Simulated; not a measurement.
# WN2: results and run times by method

WN2 has 3 atoms, and is taken here as neutral and with spin multiplicity 9, which need not be its ground state. A run at the RPA@PBE/def2-SVP level (60 basis functions) finished in 17 s, on 1 thread of an AMD EPYC 7R13 (Zen 3). Every run below took under a minute.

Neighbour distances: W–N 1.85 Å. Single points, computed with an electronic-structure code. Settings: def2-SVP (60 functions); unrestricted; core potential. Hardware for each run: 1 thread of an AMD EPYC 7R13 (Zen 3).

| Method | Energy (hartree) | Correlation energy (hartree) | Wall time | Notes |
| --- | --- | --- | --- | --- |
| PBE | −175.99921 | – | 16 s |  |
| r²SCAN | −176.07157 | – | 25 s |  |
| HF | −174.91894 | – | 3.9 s |  |
| B3LYP | −176.09253 | – | 7.5 s |  |
| PBE0 | −175.94147 | – | 16 s |  |
| ωB97M-V | −175.92800 | – | 56 s |  |
| B2PLYP | −175.75083 | – | 18 s | 6 frozen orbitals |
| RPA@PBE | −175.44687 | −0.62458 | 17 s | 6 frozen orbitals |

No ratio to PBE is drawn for the higher levels, because of searches for a lower state.

The RPA@PBE run was launched with `dft run in.yaml --threads 1 --pin off --events-out ev --progress --plain --max-ram 4096MiB --backend cpu`.

Times are wall-clock times, each measured once on a host shared with other jobs, which makes it rough. The program was a development build of December 2026, and later builds may differ in speed. Unless noted, its times include a search for a lower state from other starts. The results hold for the settings shown, and need not be converged.
